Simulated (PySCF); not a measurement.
# The cost of calculations on C5H3S2

C5H3S2 (SMILES C#Cc1cs[cH+]s1) has 10 atoms, and is taken here with a charge of +1 and with spin multiplicity 1. An NMR calculation at the PBE0/pcSseg-1 level (148 basis functions) took 20 s in PySCF, on 1 thread of an Intel Xeon Platinum 8488C (Sapphire Rapids). Every run below took under a minute.

Neighbour distances: C–S 1.68 to 1.75 Å, C–C 1.20 to 1.40 Å, C–H 1.05 to 1.08 Å. NMR calculations, computed with PySCF 2.14.0 (with in-house routines). Settings: density fitting.

| Method | Basis | Mean C shielding (ppm) | Mean H shielding (ppm) | HOMO–LUMO gap (eV) | Wall time | Hardware | Notes |
| --- | --- | --- | --- | --- | --- | --- | --- |
| LC-ωPBE | aug-cc-pVDZ (196 functions) | 65.6 | 23.67 | 8.88 | 44 s | 1 thread, Arm Neoverse V1 |  |
| PBE0 | pcSseg-1 (148 functions) | 48.7 | 23.69 | 4.36 | 20 s | 1 thread, Intel Xeon Platinum 8488C (Sapphire Rapids) | also field gradients, a triplet excitation and fields on a grid |

No ratio is drawn from the two times, since the runs differ in hardware and settings.

Times are wall-clock times, each measured once on a shared host, where other jobs can slow it. Results belong to these settings; their convergence is not shown here.
